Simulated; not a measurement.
# CH5BCl at 2 levels of theory: results, times and hardware

CH5BCl has 8 atoms, and is taken here as neutral and with spin multiplicity 2. A geometry optimisation at the B3LYP-D4/def2-SVP level (71 basis functions) finished in 83 s, on 2 threads of an Arm Neoverse N1.

Neighbour distances at the start: B–C 1.54 Å, Cl–H 1.34 Å, C–H 1.10 to 1.11 Å, B–H 1.20 Å. No bond of normal length joins CH4B and HCl, which come within 2.38 Å. Geometry optimisation, computed with an electronic-structure code. Settings: def2-SVP (71 functions); unrestricted. B3LYP-D4 took 83 s on 2 threads of an Arm Neoverse N1. Result: energy −525.95819 hartree, dipole 1.28 D.

Neighbour distances at the start: B–C 1.57 Å, Cl–H 1.32 Å, C–H 1.09 to 1.10 Å, B–H 1.20 Å. No bond of normal length joins CH4B and HCl, which come within 3.06 Å. Geometry optimisation, run with an electronic-structure code. Settings: def2-SVP (71 functions); unrestricted. HF took 55 s on 1 thread of an Arm Neoverse V1. Result: energy −524.69894 hartree, dipole 1.25 D.

The B3LYP-D4 run was launched with `dft run input.yaml --threads 2 --pin off --max-ram 3072MiB --backend cpu --events-out ev --progress --plain --runs-dir out`.

Each time is the wall time of a single run on a host shared with other jobs, which makes it rough. The program was a development build of December 2026, and later builds may differ in speed. Unless noted, its times include a search for a lower state from other starts. Results belong to these settings; their convergence is not shown here.
